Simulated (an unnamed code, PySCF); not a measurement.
# C5H7FO2: results and run times by method

C5H7FO2 (SMILES C=C(C)C(F)C(=O)O) has 15 atoms, and is taken here as neutral and with spin multiplicity 1. A run at the CCSD(T)/def2-SVP level (147 basis functions) finished in 34 s in the unnamed code, on 4 threads of an Arm Neoverse V2.

Neighbour distances include: C–F 1.36 Å, C–O 1.20 to 1.33 Å, C–C 1.34 to 1.52 Å, O–H 0.97 Å. Single points, run with the unnamed code. Hardware for each run: 4 threads of an Arm Neoverse V2.
- MP2 (def2-TZVPP, 346 functions; 8 frozen orbitals): 7.8 s; energy −444.28236 hartree, correlation energy −1.52594 hartree
- CCSD(T) (def2-SVP, 147 functions; 8 frozen orbitals): 34 s; energy −443.54245 hartree, correlation energy −1.30844 hartree

No cost ratio is given, since the runs differ in settings.

Another geometry was used too. Neighbour distances include: C–F 1.37 Å, C–O 1.20 to 1.32 Å, C–C 1.32 to 1.53 Å, O–H 0.97 Å. TDDFT calculation with polarisability, computed with PySCF 2.14.0 (with in-house routines). Settings: 6-31++G** (186 functions); density fitting; mPW1PW91 (3 singlets and 5 triplets; Tamm–Dancoff). Result: lowest singlet excitation 5.66 eV, HOMO–LUMO gap 6.88 eV.

Neighbour distances include: C–F 1.37 Å, C–O 1.20 to 1.32 Å, C–C 1.32 to 1.53 Å, O–H 0.97 Å. Single point, run with the unnamed code. Settings: def2-SVP (147 functions); no search from other starts. r²SCAN-D4 took 1.9 s on 4 threads of an Arm Neoverse V2. Result: energy −444.46102 hartree.

The CCSD(T)/def2-SVP run was launched with `dft run input.yaml --threads 4 --pin off --max-ram 7830MiB --events-out events.jsonl --progress --plain --runs-dir runs`.

Each time is the wall time of a single run on a shared host, where other jobs can slow it. The unnamed code was a development build of December 2026, and later builds may differ in speed. Unless noted, its times include a search for a lower state from other starts. Results belong to these settings; their convergence is not shown here.
